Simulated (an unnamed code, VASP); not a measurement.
# The cost of calculations on Si127O

The system is a supercell of composition Si127O with a charge of −2 per cell. A run at the HSE06 level (128 atoms, 1×1×1 shifted k mesh) finished in 92 s in the unnamed code, on one NVIDIA GB300 GPU and 8 threads of an Arm Neoverse V2.

Cell: 128 atoms, edges of 15.366 Å, angles of 60°, 20.04 Å³ per atom. Single points with forces, populations and analysis of states, computed with the unnamed code. Settings: a 1×1×1 shifted k mesh; no spin polarisation; symmetry off. Hardware for each run: one NVIDIA GB300 GPU and 8 threads of an Arm Neoverse V2.
- r²SCAN (plane waves to 500 eV with PAW): 14 s; gap 0.09 eV, largest force 0.364 eV/Å
- HSE06 (plane waves to 420 eV with PAW): 92 s; gap 0.22 eV, largest force 0.502 eV/Å

No cost ratio is given, since the runs differ in settings.

Cell: 128 atoms, edges of 15.366 Å, angles of 60°, 20.04 Å³ per atom. Its atoms' positions may differ from those above. Single point with forces and stress, computed with VASP 6.6.1. Settings: plane waves to 520 eV with PAW (O, Si); a 1×1×1 shifted k mesh; no spin polarisation; symmetry off; PBEsol with 4 MPI ranks on an Intel Xeon Platinum 8259CL (Cascade Lake). Result: largest force 0.104 eV/Å.

The HSE06 run was launched with `dft run in.yaml --threads 8 --pin off --max-ram 118750MiB --runs-dir r --events-out ev --progress --plain --backend cuda --devices 0,`.

Times are wall-clock times, each measured once on a shared host, where other jobs can slow it. Other jobs may have used the GPU too. The times of the unnamed code are those of a development build of December 2026. Gaps lie between the cell's highest filled and lowest empty level on the k mesh. The results hold for the settings shown, and need not be converged.
